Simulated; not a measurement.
# The cost of calculations on CH3NSSi

CH3NSSi (SMILES N[Si]#CS) has 7 atoms, and is taken here as neutral and with spin multiplicity 1. A run at the CCSD(T)/def2-TZVPP level (188 basis functions) needed 65 s, on 2 threads of an Arm Neoverse V1.

Neighbour distances include: C–S 1.59 Å, Si–N 1.71 Å, Si–C 1.74 Å, S–H 1.38 Å. Single points, run with an electronic-structure code. Settings: def2-TZVPP (188 functions). Hardware for each run: 2 threads of an Arm Neoverse V1.

| Method | Energy (hartree) | Correlation energy (hartree) | HOMO–LUMO gap (eV) | Wall time | Notes |
| --- | --- | --- | --- | --- | --- |
| PBE-D4 | −781.90643 | – | – | 2.5 s |  |
| r²SCAN-D4 | −782.22358 | – | – | 5.5 s |  |
| B3LYP-D4 | −782.37897 | – | – | 3.0 s |  |
| PBE0-D4 | −781.95894 | – | 3.53 | 3.5 s |  |
| ωB97M-V | −782.25037 | – | – | 11 s |  |
| CCSD(T) | −781.21072 | −0.71025 | – | 65 s | 12 frozen orbitals |

At the same numerical settings on the same kind of machine, r²SCAN-D4 took about 2.2 times as long as PBE-D4, ωB97M-V about 4.3 times and CCSD(T) about 26 times.

The CCSD(T) run was launched with `dft run in.yaml --threads 2 --pin off --events-out ev --progress --plain --max-ram 4352MiB`.

Times are wall-clock times, each measured once on a shared host, where other jobs can slow it. The program was a development build of December 2026, and later builds may differ in speed. Unless noted, its times include a search for a lower state from other starts. The results hold for the settings shown, and need not be converged.
